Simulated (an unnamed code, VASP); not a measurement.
# What PBE and HSE06 cost for InAlSb2

The system is a crystal of composition InAlSb2. A run at the HSE06 level (8 atoms, 4×4×4 k mesh) needed 97 s in the unnamed code, on one NVIDIA H100 GPU and 2 threads of an AMD EPYC 7R13 (Zen 3).

Cell: 8 atoms, space group I-42d, edges of 7.780 Å, angles of 131.7°, 131.7° and 70.7°, 32.13 Å³ per atom. Single points with forces, stress and bands on a path, computed with the unnamed code. Settings: no spin polarisation.

| Method | Basis | k mesh | Gap (eV) | Pressure (GPa) | Largest force (eV/Å) | Wall time | Hardware | Notes |
| --- | --- | --- | --- | --- | --- | --- | --- | --- |
| PBE | PAW, 420 eV | 6×6×6 | 0.52 | 1.3 | 0.049 | 36 s | 2 threads, AMD EPYC 7R13 (Zen 3) | also fields on a grid |
| r²SCAN | PAW, 500 eV | 6×6×6 | 1.01 | 0.0 | 0.000 | 31 s | 2 threads, AMD EPYC 7R13 (Zen 3) |  |
| HSE06 | PAW, 420 eV | 4×4×4 | 1.23 | −0.2 | 0.017 | 97 s | 1 × NVIDIA H100 + 2 threads, AMD EPYC 7R13 (Zen 3) |  |
| PBE0 | PAW, 420 eV | 4×4×4 | 1.80 | −0.4 | 0.029 | 1.7 min | 1 × NVIDIA H100 + 2 threads, AMD EPYC 7R13 (Zen 3) |  |

No ratio to PBE is drawn for r²SCAN, HSE06 or PBE0, since the runs differ in hardware or settings.

Starting cell: 8 atoms, space group I-42d, edges of 7.855 Å, angles of 131.7°, 131.7° and 70.7°, 33.07 Å³ per atom. Relaxation of cell and atoms, computed with VASP 6.6.1. Settings: plane waves to 550 eV with PAW (Al, In_d, Sb); a 6×6×6 k mesh; no spin polarisation. r²SCAN result: relaxed volume 32.19 Å³/atom, gap 0.99 eV.

r²SCAN includes a first relaxation with PBE.

Each step of the r²SCAN (VASP) run was launched with `mpirun -np 1 vasp_std > vasp.out`.

Each time is the wall time of a single run on a host shared with other jobs, which makes it rough. Other jobs may have used the GPU too. The times of the unnamed code are those of a development build of December 2026. Gaps are read on the k mesh, which can miss the band edges. The results hold for the settings shown, and need not be converged.
